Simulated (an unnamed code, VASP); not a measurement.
# How long does r²SCAN take for CaTlBr3?

The system is a crystal of composition CaTlBr3. A relaxation of cell and atoms at the r²SCAN+rVV10 level (10 atoms, 4×4×4 k mesh) took 6.2 min in the unnamed code, on 4 threads of an Intel Xeon at 2.5 GHz (Skylake/Cascade Lake).

Starting cell: 10 atoms, space group R-3, edges of 8.430 Å, angles of 53°, 35.41 Å³ per atom. Relaxation of cell and atoms, computed with the unnamed code. Settings: plane waves to 500 eV with PAW; a 4×4×4 k mesh; no spin polarisation. r²SCAN+rVV10 took 6.2 min on 4 threads of an Intel Xeon at 2.5 GHz (Skylake/Cascade Lake). Result: relaxed volume 35.72 Å³/atom, gap 4.02 eV.

The cell is the same as at the start above. Single point with forces and stress, run with VASP 6.6.1. Settings: plane waves to 500 eV with PAW (Br, Ca_sv, Tl_d); a 4×4×4 k mesh; no spin polarisation; PBEsol. Result: gap 3.58 eV, pressure 0.1 GPa, largest force 0.016 eV/Å.

The r²SCAN+rVV10 run was launched with `dft run input.yaml --threads 4 --pin off --max-ram 4608MiB --backend cpu --events-out ev --progress --plain --runs-dir out`.

Each time is the wall time of a single run on a host shared with other jobs, which makes it rough. The times of the unnamed code are those of a development build of December 2026. Gaps are read on the k mesh, which can miss the band edges. The results hold for the settings shown, and need not be converged.
